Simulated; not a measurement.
# The cost of calculations on C4H7

C4H7 (SMILES [CH2+]C=CC) has 11 atoms, and is taken here with a charge of +1 and with spin multiplicity 3, which need not be its ground state. A run at the PBE0/def2-TZVPD level (211 basis functions) finished in 8.4 s, on 1 thread of an Intel Xeon Platinum 8488C (Sapphire Rapids). Every run below took under ten seconds.

Neighbour distances: C–C 1.37 to 1.45 Å, C–H 1.10 to 1.11 Å. Single point, computed with an electronic-structure code. Settings: def2-TZVPD (211 functions); unrestricted. PBE0 took 8.4 s on 1 thread of an Intel Xeon Platinum 8488C (Sapphire Rapids). Result: energy −156.06387 hartree.

Another geometry was used too. Neighbour distances: C–C 1.36 to 1.43 Å, C–H 1.08 to 1.10 Å. Single point, run with an electronic-structure code. Settings: def2-SVP (91 functions); unrestricted; no search from other starts. r²SCAN-D4 took 5.7 s on 2 threads of an AMD EPYC (Zen 3). Result: energy −155.99040 hartree.

The PBE0/def2-TZVPD run was launched with `dft run input.yaml --threads 1 --pin off --max-ram 2610MiB --events-out events.jsonl --progress --plain --runs-dir runs`.

Each time is the wall time of a single run on a shared host, where other jobs can slow it. The times of the program are those of a development build of December 2026. Unless noted, its times include a search for a lower state from other starts. Results belong to these settings; their convergence is not shown here.
